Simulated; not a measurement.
The cost of calculations on Si3H8SO

Si3H8SO (SMILES O[Si]([SiH3])([SiH3])S) has 13 atoms, and is taken here as neutral and with spin multiplicity 1. A run at the CCSD(T)/def2-TZVPP level (311 basis functions) took 3.5 min, on 4 threads of an Intel Xeon 6975P-C (Granite Rapids).

Neighbour distances include: Si–S 2.15 Å, Si–Si 2.34 to 2.35 Å, Si–O 1.65 Å, S–H 1.35 Å. Single points, run with an electronic-structure code. Each one ran with 4 threads of an Intel Xeon 6975P-C (Granite Rapids).

Method     Basis                       Energy (hartree)  Correlation energy (hartree)  HOMO–LUMO gap (eV)  Dipole (D)  Wall time  Notes
PBE-D4     def2-TZVPP (311 functions)  −1346.15329       –                             4.80                0.79        2.8 s      also forces
r²SCAN-D4  def2-TZVPP (311 functions)  −1346.71196       –                             5.28                0.80        4.7 s      also forces
B3LYP-D4   def2-TZVPP (311 functions)  −1346.96111       –                             6.38                0.75        5.5 s      also forces
PBE0-D4    def2-TZVPP (311 functions)  −1346.27591       –                             6.75                –           3.7 s
ωB97X-V    def2-TZVPP (311 functions)  −1346.63174       –                             10.99               –           7.5 s
B2PLYP     def2-TZVPP (311 functions)  −1346.30645       –                             –                   –           6.0 s      21 frozen orbitals
MP2        def2-QZVPP (577 functions)  −1344.90460       −0.85918                      –                   –           21 s       21 frozen orbitals
CCSD(T)    def2-TZVPP (311 functions)  −1344.90727       −0.90365                      –                   –           3.5 min    21 frozen orbitals

With matching settings and hardware, r²SCAN-D4/def2-TZVPP took about 1.7 times as long as PBE-D4/def2-TZVPP, and B3LYP-D4/def2-TZVPP about 2.0 times. No ratio to PBE-D4/def2-TZVPP is drawn for the other higher levels, since the runs differ in settings.

The CCSD(T)/def2-TZVPP run was launched with:
    dft run in.yaml --threads 4 --pin off --events-out ev --progress --plain --max-ram 10444MiB

Each time is the wall time of a single run on a host shared with other jobs, which makes it rough. The program was a development build of December 2026, and later builds may differ in speed. Unless noted, its times include a search for a lower state from other starts. The results hold for the settings shown, and need not be converged.
